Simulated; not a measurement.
# C3H7ClO at 8 levels of theory: results, times and hardware

C3H7ClO (SMILES OCCCCl) has 12 atoms, and is taken here as neutral and with spin multiplicity 1. A run at the CCSD(T)/def2-TZVPP level (264 basis functions) needed 3.4 min, on 4 threads of an Arm Neoverse V1. Every run below took under five minutes.

Neighbour distances include: C–Cl 1.79 Å, C–O 1.41 Å, C–C 1.51 Å, O–H 0.96 Å. Single points, computed with an electronic-structure code. Each one ran with 4 threads of an Arm Neoverse V1.

| Method | Basis | Energy (hartree) | Correlation energy (hartree) | HOMO–LUMO gap (eV) | Dipole (D) | Wall time | Notes |
| --- | --- | --- | --- | --- | --- | --- | --- |
| PBE-D4 | def2-TZVPP (264 functions) | −653.61859 | – | 6.05 | 1.43 | 2.6 s | also forces |
| r²SCAN-D4 | def2-TZVPP (264 functions) | −653.90363 | – | 6.77 | 1.51 | 5.5 s | also forces |
| B3LYP-D4 | def2-TZVPP (264 functions) | −654.07897 | – | 8.24 | 1.46 | 4.8 s | also forces |
| PBE0-D4 | def2-TZVPP (264 functions) | −653.67544 | – | 8.80 | – | 2.9 s |  |
| ωB97X-V | def2-TZVPP (264 functions) | −653.91967 | – | 13.42 | – | 7.0 s |  |
| B2PLYP | def2-TZVPP (264 functions) | −653.75178 | – | – | – | 5.5 s | 9 frozen orbitals |
| MP2 | def2-QZVPP (508 functions) | −653.17475 | −1.02490 | – | – | 37 s | 9 frozen orbitals |
| CCSD(T) | def2-TZVPP (264 functions) | −653.16841 | −1.04054 | – | – | 3.4 min | 9 frozen orbitals |

At the same numerical settings on the same kind of machine, r²SCAN-D4/def2-TZVPP took about 2.2 times as long as PBE-D4/def2-TZVPP, and B3LYP-D4/def2-TZVPP about 1.9 times. No ratio to PBE-D4/def2-TZVPP is drawn for the other higher levels, since the runs differ in settings.

The CCSD(T)/def2-TZVPP run was launched with `dft run in.yaml --threads 4 --pin off --events-out ev --progress --plain --max-ram 10444MiB`.

Times are wall-clock times, each measured once on a shared host, where other jobs can slow it. The times of the program are those of a development build of December 2026. Unless noted, its times include a search for a lower state from other starts. Results belong to these settings; their convergence is not shown here.
